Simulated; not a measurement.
# C3H3BrN2O at 4 levels of theory: results, times and hardware

C3H3BrN2O (SMILES Oc1cn[nH]c1Br) has 10 atoms, and is taken here as neutral and with spin multiplicity 1. A run at the CCSD(T)/def2-SVP level (131 basis functions) finished in 64 s, on 2 threads of an Arm Neoverse V1. Every run below took under five minutes.

Neighbour distances include: C–Br 1.88 Å, C–O 1.35 Å, N–N 1.33 Å, C–N 1.33 to 1.37 Å. Single points, run with an electronic-structure code. Hardware for each run: 2 threads of an Arm Neoverse V1.
- PBE0 (def2-SVPD, 188 functions; also forces): 13 s; energy −2873.83407 hartree, HOMO–LUMO gap 6.12 eV, dipole 2.23 D
- MP2 (def2-TZVPP, 276 functions; 15 frozen orbitals): 22 s; energy −2872.98093 hartree, correlation energy −1.39137 hartree
- CCSD(T) (def2-SVP, 131 functions; 15 frozen orbitals): 64 s; energy −2872.11932 hartree, correlation energy −1.19369 hartree

No ratio to PBE0/def2-SVPD is drawn for MP2/def2-TZVPP or CCSD(T)/def2-SVP, since the runs differ in settings.

Another geometry was used too. Neighbour distances include: C–Br 1.88 Å, C–O 1.35 Å, N–N 1.32 Å, C–N 1.32 to 1.36 Å. Single point, computed with an electronic-structure code. Settings: def2-SVP (131 functions); no search from other starts. r²SCAN-D4 took 4.8 s on 2 threads of an Arm Neoverse V1. Result: energy −2874.27030 hartree, HOMO–LUMO gap 4.66 eV.

The CCSD(T)/def2-SVP run was launched with `dft run input.yaml --threads 2 --pin off --max-ram 5220MiB --events-out events.jsonl --progress --plain --runs-dir runs`.

Each time is the wall time of a single run on a host shared with other jobs, which makes it rough. The program was a development build of December 2026, and later builds may differ in speed. Unless noted, its times include a search for a lower state from other starts. Results belong to these settings; their convergence is not shown here.
